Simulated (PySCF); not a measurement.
# What PBE and CCSD(T) cost for HCl2

HCl2 (SMILES Cl[ClH+]) has 3 atoms, and is taken here with a charge of +1 and with spin multiplicity 1. A run at the CCSD(T)/jun-cc-pV(T+d)Z level (110 basis functions) needed 13 s in PySCF, on 1 thread of an Intel Xeon 6975P-C (Granite Rapids). Every run below took under a minute.

Neighbour distances: Cl–Cl 2.05 Å, Cl–H 1.32 Å. Single points, computed with PySCF 2.14.0 (with in-house routines). Settings: density fitting. Each run used 1 thread of an Arm Neoverse N1.

| Method | Basis | Energy (hartree) | HOMO–LUMO gap (eV) | Wall time |
| --- | --- | --- | --- | --- |
| OPBE | def2-TZVP (80 functions) | −920.57674 | 2.41 | 2.4 s |
| PBE-D3(BJ) | def2-TZVP (80 functions) | −920.24090 | 2.36 | 2.1 s |
| r²SCAN-D3(BJ) | def2-TZVP (80 functions) | −920.54432 | 2.77 | 3.9 s |
| HF | def2-TZVP (80 functions) | −919.19509 | 12.93 | 0.41 s |
| B3LYP-D3(BJ) | def2-TZVP (80 functions) | −920.64138 | 4.43 | 1.2 s |
| HSE06 | def2-TZVP (80 functions) | −920.34137 | 4.17 | 2.7 s |
| PBE0-D3(BJ) | def2-TZVP (80 functions) | −920.30632 | 4.97 | 1.1 s |
| PBE0-D3(BJ) | aug-cc-pVQZ (214 functions) | −920.32942 | 4.99 | 5.0 s |

No ratio to PBE-D3(BJ)/def2-TZVP is drawn for the higher levels, because of different settings or a very short run.

Neighbour distances: Cl–Cl 2.05 Å, Cl–H 1.32 Å. Single points, run with PySCF 2.14.0 (with in-house routines). Settings: jun-cc-pV(T+d)Z (110 functions). Hardware for each run: 1 thread of an Intel Xeon 6975P-C (Granite Rapids).

| Method | Energy (hartree) | Correlation energy (hartree) | Wall time | Notes |
| --- | --- | --- | --- | --- |
| MP2 | −919.59709 | −0.38235 | 1.4 s | 10 frozen orbitals |
| CCSD(T) | −919.65395 | −0.43921 | 13 s | 10 frozen orbitals |

No cost ratio is given, because of a very short run. MP2 gives 87 % of the correlation energy of CCSD(T).

Times are wall-clock times, each measured once on a host shared with other jobs, which makes it rough. Results belong to these settings; their convergence is not shown here.
